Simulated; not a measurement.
# The cost of calculations on Ga47SiN48

The system is a supercell of composition Ga47SiN48 with a charge of +2 per cell. A run at the HSE06 level (96 atoms, 1×1×1 shifted k mesh) took 71 s, on one NVIDIA GB200 GPU and 8 threads of an Arm Neoverse V2. Every run below took under five minutes.

Cell: 96 atoms, edges of 9.548, 11.025 and 10.371 Å, angles of 90°, 11.37 Å³ per atom. Single points with forces, populations and analysis of states, run with an electronic-structure code. Settings: a 1×1×1 shifted k mesh; spin-polarised; symmetry off. Hardware for each run: one NVIDIA GB200 GPU and 8 threads of an Arm Neoverse V2.

| Method | Basis | Gap (eV) | Largest force (eV/Å) | Net moment (μB) | Wall time |
| --- | --- | --- | --- | --- | --- |
| r²SCAN | PAW, 500 eV | 0.10 | 0.121 | 0.98 | 6.8 s |
| HSE06 | PAW, 420 eV | 0.33 | 0.154 | 1.00 | 71 s |

No cost ratio is given, since the runs differ in settings. At one k point in this cell, the results of HSE06 may be off.

The HSE06 run was launched with `dft run in.yaml --threads 8 --pin off --max-ram 118750MiB --runs-dir r --events-out ev --progress --plain --backend cuda --devices 0, --max-vram 170GiB`.

Each time is the wall time of a single run on a shared host, where other jobs can slow it. Other jobs may have used the GPU too. The times of the program are those of a development build of December 2026. With spin, its times can include a search for a lower state. Gaps lie between the cell's highest filled and lowest empty level on the k mesh. Results belong to these settings; their convergence is not shown here.
